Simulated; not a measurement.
# What PBE and RPA@PBE cost for Ru6

Ru6 has 6 atoms, and is taken here with a charge of −1 and with spin multiplicity 2. A run at the RPA@PBE/def2-TZVPD level (240 basis functions) took 45 s, on 4 threads of an Arm Neoverse V2, building on an earlier run.

Neighbour distances: Ru–Ru 2.32 to 3.32 Å. Single points, run with an electronic-structure code. Settings: def2-TZVPD (240 functions); unrestricted; no search from other starts; core potential; started from an earlier run. Each one ran with 4 threads of an Arm Neoverse V2.

| Method | Energy (hartree) | Correlation energy (hartree) | Wall time | Notes |
| --- | --- | --- | --- | --- |
| BLYP-D4 | −569.45355 | – | 50 s |  |
| PBE-D4 | −569.76105 | – | 32 s | also forces |
| r²SCAN-D4 | −569.76057 | – | 1.8 min |  |
| PBE0-D4 | −569.33364 | – | 2.5 min |  |
| B2PLYP | −568.64778 | – | 2.9 min | no frozen orbitals |
| MP2 | −567.31408 | −2.81493 | 68 s | no frozen orbitals |
| RPA@PBE | −568.34993 | −4.54591 | 45 s | no frozen orbitals |

No ratio to PBE-D4 is drawn for the higher levels, since the runs differ in settings. The highest filled level lies above zero in at least one run, where the extra charge is then held only by the finite basis. ⟨S²⟩ of the unrestricted determinant reaches 9.96, against 0.75 for a pure spin state.

The RPA@PBE run was launched with `dft run in.yaml --threads 4 --pin off --events-out ev --progress --plain --max-ram 4787MiB`.

Each time is the wall time of a single run on a host shared with other jobs, which makes it rough. The program was a development build of December 2026, and later builds may differ in speed. The results hold for the settings shown, and need not be converged.
